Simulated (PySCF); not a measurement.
# C4H12Ge2: results and run times by method

C4H12Ge2 (SMILES C=[CH][GeH]([CH3])[CH2][GeH3]) has 18 atoms, and is taken here as neutral and with spin multiplicity 1. An NMR calculation at the PBE0/pcSseg-1 level (210 basis functions) needed 36 s in PySCF, on 1 thread of an Arm Neoverse V1. Every run below took under a minute.

Neighbour distances: Ge–C 1.94 to 1.96 Å, C–C 1.34 Å, Ge–H 1.54 to 1.55 Å, C–H 1.10 Å. NMR calculations, computed with PySCF 2.14.0 (with in-house routines). Settings: pcSseg-1 (210 functions); density fitting. Each run used 1 thread of an Arm Neoverse V1.

| Method | Mean C shielding (ppm) | Mean H shielding (ppm) | HOMO–LUMO gap (eV) | Wall time | Notes |
| --- | --- | --- | --- | --- | --- |
| CAM-B3LYP | 111.3 | 28.43 | 9.92 | 53 s |  |
| PBE0 | 114.3 | 28.25 | 7.44 | 36 s | continuum solvent, dimethylsulfoxide |

No cost ratio is given, since the runs differ in settings.

Each time is the wall time of a single run on a host shared with other jobs, which makes it rough. The results hold for the settings shown, and need not be converged.
